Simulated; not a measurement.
# Timings for In5: PBE, CCSD(T) and more

In5 has 5 atoms, and is taken here with a charge of +1 and with spin multiplicity 3, which need not be its ground state. A run at the CCSD(T)/def2-SVP level (130 basis functions) needed 3.1 min, on 4 threads of an Arm Neoverse V2, building on an earlier run. Every run below took under five minutes.

Neighbour distances: In–In 2.96 to 3.52 Å. Single points, computed with an electronic-structure code. Settings: unrestricted; no search from other starts. Each run used 4 threads of an Arm Neoverse V2.

| Method | Basis | Energy (hartree) | Correlation energy (hartree) | Wall time | Notes |
| --- | --- | --- | --- | --- | --- |
| PBE-D4 | def2-TZVP (250 functions) | −950.63757 | – | 8.0 s | core potential; started from an earlier run |
| r²SCAN-D4 | def2-TZVP (250 functions) | −950.94214 | – | 50 s | core potential; started from an earlier run |
| HF | STO-3G (135 functions) | −28414.22376 | – | 32 s |  |
| BHLYP-D4 | def2-TZVP (250 functions) | −950.21191 | – | 95 s | core potential; started from an earlier run |
| PBE0-D4 | def2-TZVP (250 functions) | −950.60251 | – | 34 s | core potential; started from an earlier run |
| MP2 | def2-TZVP (250 functions) | −947.31808 | −1.34962 | 28 s | 20 frozen orbitals; core potential; started from an earlier run |
| CCSD(T) | def2-SVP (130 functions) | −946.36687 | −0.42112 | 3.1 min | 20 frozen orbitals; core potential; started from an earlier run |

No ratio to PBE-D4/def2-TZVP is drawn for the higher levels, because of different settings or a start from an earlier run. ⟨S²⟩ of the unrestricted determinant reaches 2.80, against 2.00 for a pure spin state.

The CCSD(T)/def2-SVP run was launched with `dft run in.yaml --threads 4 --pin off --events-out ev --progress --plain --max-ram 4787MiB`.

Each time is the wall time of a single run on a shared host, where other jobs can slow it. The times of the program are those of a development build of December 2026. Results belong to these settings; their convergence is not shown here.
